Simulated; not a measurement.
What HF and r²SCAN cost for LiCuSi2H4

LiCuSi2H4 has 8 atoms, and is taken here as neutral and with spin multiplicity 1. A run at the r²SCAN-D4/def2-SVP level (96 basis functions) finished in 2.6 s, on 2 threads of an Arm Neoverse V2. Every run below took under ten seconds.

Neighbour distances include: Cu–Si 2.29 Å, Si–Si 2.33 Å, Li–Si 2.72 Å, Cu–H 1.56 Å. Single points, computed with an electronic-structure code. Each one ran with 2 threads of an Arm Neoverse V2.

Method     Basis                    Energy (hartree)  Wall time  Notes
r²SCAN-D4  def2-SVP (96 functions)  −2228.77911       2.6 s      no search from other starts
HF         STO-3G (45 functions)    −2201.05863       1.5 s

No cost ratio is given, since the runs differ in settings.

The r²SCAN-D4/def2-SVP run was launched with:
    dft run input.yaml --threads 2 --pin off --max-ram 4350MiB --events-out events.jsonl --progress --plain --runs-dir runs

Times are wall-clock times, each measured once on a host shared with other jobs, which makes it rough. The times of the program are those of a development build of December 2026. Unless noted, its times include a search for a lower state from other starts. The results hold for the settings shown, and need not be converged.
